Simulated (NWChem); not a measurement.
Timings for CH5ClN2Si2: HF, B3LYP and more

CH5ClN2Si2 (SMILES N=C1N([SiH3])[SiH]1Cl) has 11 atoms, and is taken here as neutral and with spin multiplicity 1. A run at the B3LYP/6-31G** level (121 basis functions) finished in 86 s in NWChem, on 1 thread of an Intel Xeon Platinum 8375C (Ice Lake).

Neighbour distances include: Si–Cl 2.03 Å, Si–N 1.72 to 1.74 Å, Si–C 1.80 Å, C–N 1.25 to 1.42 Å. Single points with forces, computed with NWChem 7.3.0. Hardware for each run: 1 thread of an Intel Xeon Platinum 8375C (Ice Lake).

Method  Basis                     Energy (hartree)  HOMO–LUMO gap (eV)  Dipole (D)  Wall time
HF      def2-SVP (121 functions)  −1186.62073       –                   –           44 s
B3LYP   6-31G** (121 functions)   −1189.81562       6.25                2.66        86 s
PBE0    def2-SVP (121 functions)  −1188.81669       6.78                2.55        71 s

No ratio to HF/def2-SVP is drawn for B3LYP/6-31G** or PBE0/def2-SVP, since the runs differ in settings.

The B3LYP/6-31G** run was launched with:
    nwchem sp.nw > sp.out

Each time is the wall time of a single run on a host shared with other jobs, which makes it rough. The results hold for the settings shown, and need not be converged.
